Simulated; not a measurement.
The cost of calculations on W32S63Cl

The system is a supercell of composition W32S63Cl with a charge of −1 per cell. A run at the HSE06 level (96 atoms, 1×1×1 shifted k mesh) finished in 97 s, on one NVIDIA H100 GPU and 4 threads of an AMD EPYC 7R13 (Zen 3), building on an earlier run. Every run below took under five minutes.

Cell: 96 atoms, edges of 12.508, 12.508 and 12.165 Å, angles of 90°, 90° and 120°, 17.17 Å³ per atom. Single points with forces, computed with an electronic-structure code. Settings: spin-polarised; total moment held. Each run used one NVIDIA H100 GPU and 4 threads of an AMD EPYC 7R13 (Zen 3).

Method  Basis                         k mesh         Gap (eV)  Largest force (eV/Å)  Net moment (μB)  Wall time  Notes
PBE     PAW (an earlier set), 420 eV  2×2×2 shifted  none      0.121                 2.00             38 s       started from an earlier run; also populations, field gradients and analysis of states
r²SCAN  PAW (an earlier set), 500 eV  1×1×1 shifted  0.04      0.297                 2.00             7.0 s
HSE06   PAW (an earlier set), 420 eV  1×1×1 shifted  –         0.536                 –                97 s       started from an earlier run; also populations, field gradients and analysis of states

No ratio to PBE is drawn for r²SCAN or HSE06, since the runs differ in settings. At one k point in this cell, the results of HSE06 may be off.

Each time is the wall time of a single run on a host shared with other jobs, which makes it rough. Other jobs may have used the GPU too. The times of the program are those of a development build of December 2026. With spin, its times can include a search for a lower state. Gaps lie between the cell's highest filled and lowest empty level on the k mesh. The results hold for the settings shown, and need not be converged.
